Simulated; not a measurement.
# The cost of calculations on C3H7Al

C3H7Al (SMILES C=[C](C)[AlH2]) has 11 atoms, and is taken here as neutral and with spin multiplicity 1. A run at the CCSD(T)/def2-TZVPP level (233 basis functions) needed 5.1 min, on 2 threads of an Arm Neoverse V2. Every run below took under ten minutes.

Neighbour distances: Al–C 1.95 Å, C–C 1.34 to 1.50 Å, Al–H 1.59 Å, C–H 1.09 Å. Single points, run with an electronic-structure code. Each one ran with 2 threads of an Arm Neoverse V2.

| Method | Basis | Energy (hartree) | Correlation energy (hartree) | HOMO–LUMO gap (eV) | Dipole (D) | Wall time | Notes |
| --- | --- | --- | --- | --- | --- | --- | --- |
| BLYP-D4 | def2-TZVPP (233 functions) | −360.92297 | – | 4.17 | – | 2.5 s |  |
| revPBE-D4 | def2-TZVPP (233 functions) | −360.90213 | – | 4.24 | – | 2.3 s |  |
| B97M-V | def2-TZVPP (233 functions) | −360.92149 | – | 4.53 | – | 11 s |  |
| r²SCAN-D4 | def2-TZVPP (233 functions) | −360.86439 | – | 4.67 | 0.93 | 5.5 s | also forces |
| CAM-B3LYP-D4 | def2-TZVPP (233 functions) | −360.90929 | – | 8.32 | – | 3.5 s |  |
| HSE06-D4 | def2-TZVPP (233 functions) | −360.69332 | – | 5.32 | – | 3.3 s |  |
| PBE0-D4 | def2-TZVPP (233 functions) | −360.70751 | – | 6.09 | – | 3.0 s |  |
| B2PLYP | def2-TZVPP (233 functions) | −360.73770 | – | – | – | 6.0 s | 8 frozen orbitals |
| MP2 | def2-QZVPP (451 functions) | −360.24511 | −0.62011 | – | – | 23 s | 8 frozen orbitals |
| RPA@PBE | def2-TZVPP (233 functions) | −360.59095 | −1.02090 | – | – | 6.0 s | 8 frozen orbitals |
| CCSD(T) | def2-TZVPP (233 functions) | −360.26653 | −0.65410 | – | – | 5.1 min | 8 frozen orbitals |

With matching settings and hardware, B2PLYP/def2-TZVPP took about 2.4 times as long as BLYP-D4/def2-TZVPP, RPA@PBE/def2-TZVPP about 2.4 times and CCSD(T)/def2-TZVPP about 120 times. No ratio to BLYP-D4/def2-TZVPP is drawn for r²SCAN-D4/def2-TZVPP or MP2/def2-QZVPP, since the runs differ in settings.

The CCSD(T)/def2-TZVPP run was launched with `dft run in.yaml --threads 2 --pin off --events-out ev --progress --plain --max-ram 4352MiB`.

Each time is the wall time of a single run on a host shared with other jobs, which makes it rough. The program was a development build of December 2026, and later builds may differ in speed. Unless noted, its times include a search for a lower state from other starts. The results hold for the settings shown, and need not be converged.
